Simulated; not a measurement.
Timings for C2Cl2GeN2: B3LYP, B2PLYP and more

C2Cl2GeN2 has 7 atoms, and is taken here with a charge of +1 and with spin multiplicity 2. A run at the B2PLYP/aug-cc-pVDZ level (182 basis functions) needed 60 s, on 4 threads of an Arm Neoverse V2. Every run below took under five minutes.

Neighbour distances: Ge–Cl 2.11 Å, Ge–C 1.90 Å, C–N 1.15 Å. Single points, run with an electronic-structure code. Settings: unrestricted. Each one ran with 4 threads of an Arm Neoverse V2.

Method    Basis                        Energy (hartree)  Wall time  Notes
B3LYP-D4  def2-mTZVPP (176 functions)  −3182.88427       52 s
B97       pcseg-2 (231 functions)      −3182.58816       3.1 min
B2PLYP    aug-cc-pVDZ (182 functions)  −3181.86383       60 s       23 frozen orbitals

No ratio to B3LYP-D4/def2-mTZVPP is drawn for B2PLYP/aug-cc-pVDZ, since the runs differ in settings.

The B2PLYP/aug-cc-pVDZ run was launched with:
    dft run in.yaml --threads 4 --pin off --events-out ev --progress --plain --max-ram 11315MiB

Each time is the wall time of a single run on a shared host, where other jobs can slow it. The times of the program are those of a development build of December 2026. Unless noted, its times include a search for a lower state from other starts. Results belong to these settings; their convergence is not shown here.
